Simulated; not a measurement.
# The cost of calculations on Be5Se4

Be5Se4 has 9 atoms, and is taken here with a charge of +1 and with spin multiplicity 2. A run at the RPA@PBE/def2-TZVP level (287 basis functions) needed 17 s, on 4 threads of an Intel Xeon 6975P-C (Granite Rapids), building on an earlier run. Every run below took under a minute.

Neighbour distances: Be–Se 2.00 to 2.05 Å. Single points, computed with an electronic-structure code. Settings: unrestricted; no search from other starts. Hardware for each run: 4 threads of an Intel Xeon 6975P-C (Granite Rapids).

| Method | Basis | Energy (hartree) | Correlation energy (hartree) | Wall time | Notes |
| --- | --- | --- | --- | --- | --- |
| PBE-D4 | def2-TZVP (287 functions) | −9678.34463 | – | 6.0 s | started from an earlier run; also forces |
| r²SCAN-D4 | def2-TZVP (287 functions) | −9679.84704 | – | 13 s | started from an earlier run |
| HF | STO-3G (97 functions) | −9566.62878 | – | 2.6 s |  |
| B3LYP-D4 | def2-TZVP (287 functions) | −9680.10434 | – | 13 s | started from an earlier run |
| PBE0-D4 | def2-TZVP (287 functions) | −9678.66778 | – | 14 s | started from an earlier run |
| B2PLYP | def2-TZVP (287 functions) | −9678.34553 | – | 18 s | 36 frozen orbitals; started from an earlier run |
| MP2 | def2-TZVP (287 functions) | −9673.91725 | −1.34732 | 17 s | 36 frozen orbitals; started from an earlier run |
| RPA@PBE | def2-TZVP (287 functions) | −9674.65495 | −2.19799 | 17 s | 36 frozen orbitals; started from an earlier run |

No ratio to PBE-D4/def2-TZVP is drawn for the higher levels, since the runs differ in settings.

The RPA@PBE/def2-TZVP run was launched with `dft run in.yaml --threads 4 --pin off --events-out ev --progress --plain --max-ram 4787MiB`.

Times are wall-clock times, each measured once on a shared host, where other jobs can slow it. The program was a development build of December 2026, and later builds may differ in speed. Results belong to these settings; their convergence is not shown here.
